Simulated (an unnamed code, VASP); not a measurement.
# Timings for Cu4InGa3S8: PBEsol, HSE06 and more

The system is a crystal of composition Cu4InGa3S8. A run at the HSE06 level (16 atoms, 2×2×2 k mesh) took 3.2 min in the unnamed code, on 4 threads of an AMD EPYC (Zen 3).

Cell: 16 atoms, space group C2, edges of 6.519, 6.519 and 7.535 Å, angles of 90°, 90° and 109.4°, 18.87 Å³ per atom. Single points with bands on a path, run with the unnamed code. Settings: no spin polarisation. Hardware for each run: 4 threads of an AMD EPYC (Zen 3).

| Method | Basis | k mesh | Gap (eV) | Pressure (GPa) | Largest force (eV/Å) | Wall time | Notes |
| --- | --- | --- | --- | --- | --- | --- | --- |
| PBEsol | PAW, 420 eV | 2×2×2 | 0.56 | 0.0 | 0.079 | 13 s | also forces and stress |
| r²SCAN | PAW, 500 eV | 6×6×6 | 1.01 | 1.4 | 0.245 | 6.3 min | also forces, stress and fields on a grid |
| HSE06 | PAW, 420 eV | 2×2×2 | 1.89 | – | – | 3.2 min |  |

No ratio to PBEsol is drawn for r²SCAN or HSE06, since the runs differ in settings. From PBEsol to HSE06 the gap goes from 0.56 to 1.89 eV.

The cell is the same as above. Single points with forces, stress and fields on a grid, computed with VASP 6.6.1. Settings: no spin polarisation.

| Method | Basis | k mesh | Gap (eV) | Pressure (GPa) | Largest force (eV/Å) | Hardware | Notes |
| --- | --- | --- | --- | --- | --- | --- | --- |
| PBEsol | PAW (Cu, Ga_d, In_d, S), 600 eV | 6×6×6 | 0.60 | 0.1 | 0.046 | 1 MPI rank, AMD EPYC (Zen 5) |  |
| HSE06 | PAW (Cu, Ga_d, In_d, S), 520 eV | 2×2×2 | 1.91 | 2.4 | 0.583 | 1 × NVIDIA H100 + 4 MPI ranks, AMD EPYC 7R13 (Zen 3) | PRECFOCK = Fast |

The HSE06 (unnamed code) run was launched with `dft run input.yaml --threads 4 --pin off --max-ram 10240MiB --backend cpu --events-out ev --progress --plain --runs-dir out`.

Times are wall-clock times, each measured once on a host shared with other jobs, which makes it rough. The times of the unnamed code are those of a development build of December 2026. Gaps are read on the k mesh, which can miss the band edges. Results belong to these settings; their convergence is not shown here.
